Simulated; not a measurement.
# Mn4SbN3 at 2 levels of theory: results, times and hardware

The system is a crystal of composition Mn4SbN3. A run at the r²SCAN level (8 atoms, 8×8×6 k mesh) took 1.8 min, on 1 thread of an Intel Xeon 6975P-C (Granite Rapids). Every run below took under five minutes.

Starting cell: 8 atoms, space group P4/mmm, edges of 3.278, 3.278 and 12.163 Å, angles of 90°, 16.34 Å³ per atom. Relaxation of cell and atoms, run with an electronic-structure code. Further output: populations. Settings: plane waves to 420 eV with PAW; a 4×4×1 k mesh; spin-polarised. PBE took 1.8 min on 1 thread of an Intel Xeon 6975P-C (Granite Rapids). Result: relaxed volume 11.47 Å³/atom, no gap, net moment 10.98 μB.

Another cell: 8 atoms, space group P4/mmm, edges of 3.687, 3.687 and 6.744 Å, angles of 90°, 11.46 Å³ per atom. Single point with forces, stress and populations, computed with an electronic-structure code. Settings: plane waves to 500 eV with PAW; an 8×8×6 k mesh; spin-polarised. r²SCAN took 1.8 min on 1 thread of an Intel Xeon 6975P-C (Granite Rapids). Result: no gap, pressure 20.1 GPa, largest force 0.908 eV/Å, net moment 12.20 μB.

The forces show that the atoms are well away from equilibrium.

The r²SCAN run was launched with `dft run input.yaml --threads 1 --pin off --max-ram 2560MiB --backend cpu --events-out ev --progress --plain --runs-dir out`.

Each time is the wall time of a single run on a host shared with other jobs, which makes it rough. The times of the program are those of a development build of December 2026. With spin, its times can include a search for a lower state. The 4×4×1 mesh is coarse, and a denser one would cost more. Some runs may not have reached the lowest state. The results hold for the settings shown, and need not be converged.
